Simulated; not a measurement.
# Sn24O48F: results and run times by method

The system is a supercell of composition Sn24O48F. A run at the HSE06 level (73 atoms, 1×1×1 shifted k mesh) needed 60 s, on one NVIDIA GB300 GPU and 8 threads of an Arm Neoverse V2. Every run below took under five minutes.

Cell: 73 atoms, edges of 9.538, 9.538 and 9.636 Å, angles of 90°, 12.01 Å³ per atom. Single point with forces, populations and analysis of states, run with an electronic-structure code. Settings: plane waves to 420 eV with PAW; a 1×1×1 shifted k mesh; spin-polarised; symmetry off. HSE06 took 60 s on one NVIDIA GB300 GPU and 8 threads of an Arm Neoverse V2. Result: gap 2.40 eV, largest force 0.483 eV/Å, net moment 1.00 μB.

Starting cell: 73 atoms, edges of 9.538, 9.538 and 9.636 Å, angles of 90°, 12.01 Å³ per atom. Its atoms' positions may differ from those above. Relaxation of the atoms, computed with an electronic-structure code. Further output: populations. Settings: plane waves to 420 eV with PAW; a 1×1×1 shifted k mesh; spin-polarised; symmetry off. PBEsol took 34 s on one NVIDIA GB300 GPU and 8 threads of an Arm Neoverse V2. Result: gap 0.89 eV, net moment 1.00 μB.

The HSE06 run was launched with `dft run in.yaml --threads 8 --pin off --max-ram 118750MiB --runs-dir r --events-out ev --progress --plain --backend cuda --devices 0,`.

Times are wall-clock times, each measured once on a host shared with other jobs, which makes it rough. Other jobs may have used the GPU too. The program was a development build of December 2026, and later builds may differ in speed. With spin, its times can include a search for a lower state. Gaps lie between the cell's highest filled and lowest empty level on the k mesh. The results hold for the settings shown, and need not be converged.
